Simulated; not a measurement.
# Timings for C2H2F3: HF and r²SCAN

C2H2F3 (SMILES F[C-](F)[CH+][FH+]) has 7 atoms, and is taken here with a charge of +1 and with spin multiplicity 1. A run at the r²SCAN-D4/def2-SVP level (80 basis functions) needed 3.6 s, on 1 thread of an Arm Neoverse N1. Every run below took under ten seconds.

Neighbour distances: C–F 1.29 to 1.45 Å, C–C 1.34 Å, F–H 0.98 Å, C–H 1.08 Å. Single points, computed with an electronic-structure code. Each one ran with 1 thread of an Arm Neoverse N1.
- r²SCAN-D4 (def2-SVP, 80 functions; no search from other starts): 3.6 s; energy −376.03022 hartree, HOMO–LUMO gap 4.82 eV
- HF (STO-3G, 27 functions): 0.26 s; energy −369.73783 hartree

No cost ratio is given, since the runs differ in settings.

The r²SCAN-D4/def2-SVP run was launched with `dft run input.yaml --threads 1 --pin off --max-ram 2610MiB --events-out events.jsonl --progress --plain --runs-dir runs`.

Each time is the wall time of a single run on a host shared with other jobs, which makes it rough. The program was a development build of December 2026, and later builds may differ in speed. Unless noted, its times include a search for a lower state from other starts. Results belong to these settings; their convergence is not shown here.
